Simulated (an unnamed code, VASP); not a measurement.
# ScBiF6: PBEsol and r²SCAN

The system is a crystal of composition ScBiF6. A relaxation of cell and atoms at the r²SCAN+rVV10 level (8 atoms, 8×4×4 k mesh) needed 3.7 min in the unnamed code, on 4 threads of an Arm Neoverse V2.

Starting cell: 8 atoms, space group Amm2, edges of 3.332, 6.415 and 6.415 Å, angles of 63.8°, 90° and 90°, 15.37 Å³ per atom. Relaxation of cell and atoms, run with the unnamed code. Further output: fields on a grid. Settings: plane waves to 500 eV with PAW; an 8×4×4 k mesh; no spin polarisation. r²SCAN+rVV10 took 3.7 min on 4 threads of an Arm Neoverse V2. Result: relaxed volume 12.85 Å³/atom, gap 4.88 eV.

The cell is the same as at the start above. Single point with forces and stress, run with VASP 6.6.1. Settings: plane waves to 600 eV with PAW (Bi_d, F, Sc_sv); a 6×4×4 k mesh; no spin polarisation; PBEsol, with 1 MPI rank on an AMD EPYC (Zen 5). Result: gap 4.46 eV, pressure 0.1 GPa, largest force 0.076 eV/Å.

The r²SCAN+rVV10 run was launched with `dft run input.yaml --threads 4 --pin off --max-ram 4608MiB --backend cpu --events-out ev --progress --plain --runs-dir out`.

Times are wall-clock times, each measured once on a shared host, where other jobs can slow it. The unnamed code was a development build of December 2026, and later builds may differ in speed. Gaps are read on the k mesh, which can miss the band edges. Results belong to these settings; their convergence is not shown here.
